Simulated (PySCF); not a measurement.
# Timings for C7H11NSi: mPW1PW91 and PBE0

C7H11NSi (SMILES c1ccn(C2C[SiH2]C2)c1) has 20 atoms, and is taken here as neutral and with spin multiplicity 1. An NMR calculation at the PBE0/pcSseg-1 level (215 basis functions) took 52 s in PySCF, on 1 thread of an Intel Xeon Platinum 8259CL (Cascade Lake).

Neighbour distances include: Si–C 1.90 Å, C–N 1.37 to 1.45 Å, C–C 1.38 to 1.55 Å, Si–H 1.49 Å. NMR calculations, run with PySCF 2.14.0 (with in-house routines). Settings: pcSseg-1 (215 functions); density fitting. Each one ran with 1 thread of an Intel Xeon Platinum 8259CL (Cascade Lake).
- PBE0 (continuum solvent, water): 52 s; mean C shielding 102.9 ppm, mean H shielding 26.94 ppm, HOMO–LUMO gap 6.73 eV
- mPW1PW91: 52 s; mean C shielding 101.7 ppm, mean H shielding 27.17 ppm, HOMO–LUMO gap 6.37 eV

No ratio is drawn from the two times, since the runs differ in settings.

Each time is the wall time of a single run on a host shared with other jobs, which makes it rough. Results belong to these settings; their convergence is not shown here.
